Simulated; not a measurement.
# The cost of calculations on C3H6O4S

C3H6O4S (SMILES O=S1(=O)COCCO1) has 14 atoms, and is taken here as neutral and with spin multiplicity 1. A run at the r²SCAN-D4/def2-SVP level (146 basis functions) finished in 2.2 s, on 4 threads of an Arm Neoverse V1. Every run below took under ten seconds.

Neighbour distances include: S–O 1.42 to 1.62 Å, C–S 1.83 Å, C–O 1.38 to 1.42 Å, C–C 1.53 Å. Single points, run with an electronic-structure code. Each one ran with 4 threads of an Arm Neoverse V1.
- r²SCAN-D4 (def2-SVP, 146 functions; no search from other starts): 2.2 s; energy −816.24425 hartree
- HF (STO-3G, 50 functions): 0.24 s; energy −803.84659 hartree

No ratio is drawn from the two times, since the runs differ in settings.

The r²SCAN-D4/def2-SVP run was launched with `dft run input.yaml --threads 4 --pin off --max-ram 7830MiB --events-out events.jsonl --progress --plain --runs-dir runs`.

Times are wall-clock times, each measured once on a host shared with other jobs, which makes it rough. The program was a development build of December 2026, and later builds may differ in speed. Unless noted, its times include a search for a lower state from other starts. Results belong to these settings; their convergence is not shown here.
